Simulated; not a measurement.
# C2H2BrF at 2 levels of theory: results, times and hardware

C2H2BrF (SMILES FC[C]Br) has 6 atoms, and is taken here as neutral and with spin multiplicity 1. A run at the r²SCAN-D4/def2-SVP level (84 basis functions) finished in 0.64 s, on 2 threads of an Intel Xeon 6975P-C (Granite Rapids).

Neighbour distances: C–Br 1.83 Å, C–F 1.38 Å, C–C 1.46 Å, C–H 1.10 Å. Single points, computed with an electronic-structure code. Each run used 2 threads of an Intel Xeon 6975P-C (Granite Rapids).
- r²SCAN-D4 (def2-SVP, 84 functions; no search from other starts): 0.64 s; energy −2750.73356 hartree
- HF (STO-3G, 35 functions): 0.10 s; energy −2718.52925 hartree

No ratio is drawn from the two times, since the runs differ in settings.

The r²SCAN-D4/def2-SVP run was launched with `dft run input.yaml --threads 2 --pin off --max-ram 4350MiB --events-out events.jsonl --progress --plain --runs-dir runs`.

Times are wall-clock times, each measured once on a shared host, where other jobs can slow it. The times of the program are those of a development build of December 2026. Unless noted, its times include a search for a lower state from other starts. Results belong to these settings; their convergence is not shown here.
